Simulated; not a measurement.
# MgAlH2OCl at 5 levels of theory: results, times and hardware

MgAlH2OCl has 6 atoms, and is taken here as neutral and with spin multiplicity 1. A run at the B3LYP-D4/def2-TZVPP level (175 basis functions) took 3.4 s, on 2 threads of an Arm Neoverse V2.

Neighbour distances: Al–Cl 2.10 Å, Mg–Al 2.91 Å, Al–H 1.59 Å, O–H 0.97 Å. No bond of normal length joins HO and MgAlHCl, which come within 2.20 Å. Single points, run with an electronic-structure code. Settings: def2-TZVPP (175 functions). Each one ran with 2 threads of an Arm Neoverse V2.

| Method | Energy (hartree) | HOMO–LUMO gap (eV) | Wall time |
| --- | --- | --- | --- |
| PBE-D4 | −978.60546 | – | 5.5 s |
| r²SCAN-D4 | −978.99081 | – | 9.5 s |
| B3LYP-D4 | −979.17795 | – | 3.4 s |
| PBE0-D4 | −978.65248 | 1.76 | 3.1 s |
| ωB97M-V | −979.00419 | – | 11 s |

At the same numerical settings on the same kind of machine, r²SCAN-D4 took about 1.7 times as long as PBE-D4, and ωB97M-V about 1.9 times.

The B3LYP-D4 run was launched with `dft run in.yaml --threads 2 --pin off --events-out ev --progress --plain --max-ram 4352MiB`.

Each time is the wall time of a single run on a shared host, where other jobs can slow it. The program was a development build of December 2026, and later builds may differ in speed. Unless noted, its times include a search for a lower state from other starts. The results hold for the settings shown, and need not be converged.
